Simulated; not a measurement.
# GaSiNH3Se: results and run times by method

GaSiNH3Se (SMILES [NH2+]=[SiH][Se+2]#[Ga-2]) has 7 atoms, and is taken here with a charge of +1 and with spin multiplicity 3, which need not be its ground state. A run at the PBE0/def2-TZVPD level (218 basis functions) took 30 s, on 2 threads of an Intel Xeon Gold 6455B (Sapphire Rapids). Every run below took under a minute.

Neighbour distances include: Ga–Se 2.75 Å, Si–Se 2.17 Å, Si–N 1.68 Å, Si–H 1.49 Å. Single point, run with an electronic-structure code. Settings: def2-TZVPD (218 functions); unrestricted. PBE0 took 30 s on 2 threads of an Intel Xeon Gold 6455B (Sapphire Rapids). Result: energy −4671.49522 hartree.

Another geometry was used too. Neighbour distances include: Ga–Se 2.82 Å, Si–Se 2.16 Å, Si–N 1.68 Å, Si–H 1.45 Å. Single point, run with an electronic-structure code. Settings: def2-SVP (111 functions); unrestricted; no search from other starts. r²SCAN-D4 took 6.3 s on 2 threads of an Intel Xeon Gold 6455B (Sapphire Rapids). Result: energy −4671.42458 hartree.

The PBE0/def2-TZVPD run was launched with `dft run input.yaml --threads 2 --pin off --max-ram 4350MiB --events-out events.jsonl --progress --plain --runs-dir runs`.

Times are wall-clock times, each measured once on a shared host, where other jobs can slow it. The times of the program are those of a development build of December 2026. Unless noted, its times include a search for a lower state from other starts. The results hold for the settings shown, and need not be converged.
